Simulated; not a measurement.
# C5H8BBr: results and run times by method

C5H8BBr (SMILES C=C(C)C=CBBr) has 15 atoms, and is taken here as neutral and with spin multiplicity 1. A run at the CCSD(T)/def2-SVP level (156 basis functions) finished in 40 s, on 4 threads of an Arm Neoverse V2. Every run below took under a minute.

Neighbour distances include: B–Br 1.93 Å, C–C 1.35 to 1.51 Å, B–C 1.53 Å, C–H 1.09 to 1.10 Å. Single points, computed with an electronic-structure code. Each one ran with 4 threads of an Arm Neoverse V2.
- MP2 (def2-TZVPP, 346 functions; 15 frozen orbitals): 9.6 s; energy −2792.37486 hartree, correlation energy −1.18751 hartree
- CCSD(T) (def2-SVP, 156 functions; 15 frozen orbitals): 40 s; energy −2791.71567 hartree, correlation energy −1.08088 hartree

No cost ratio is given, since the runs differ in settings.

Another geometry was used too. Neighbour distances include: B–Br 1.88 Å, C–C 1.34 to 1.50 Å, B–C 1.53 Å, C–H 1.08 to 1.09 Å. Single point, computed with an electronic-structure code. Settings: def2-SVP (156 functions); no search from other starts. r²SCAN-D4 took 1.8 s on 4 threads of an Arm Neoverse V2. Result: energy −2793.73484 hartree.

The CCSD(T)/def2-SVP run was launched with `dft run input.yaml --threads 4 --pin off --max-ram 7830MiB --events-out events.jsonl --progress --plain --runs-dir runs`.

Each time is the wall time of a single run on a shared host, where other jobs can slow it. The program was a development build of December 2026, and later builds may differ in speed. Unless noted, its times include a search for a lower state from other starts. Results belong to these settings; their convergence is not shown here.
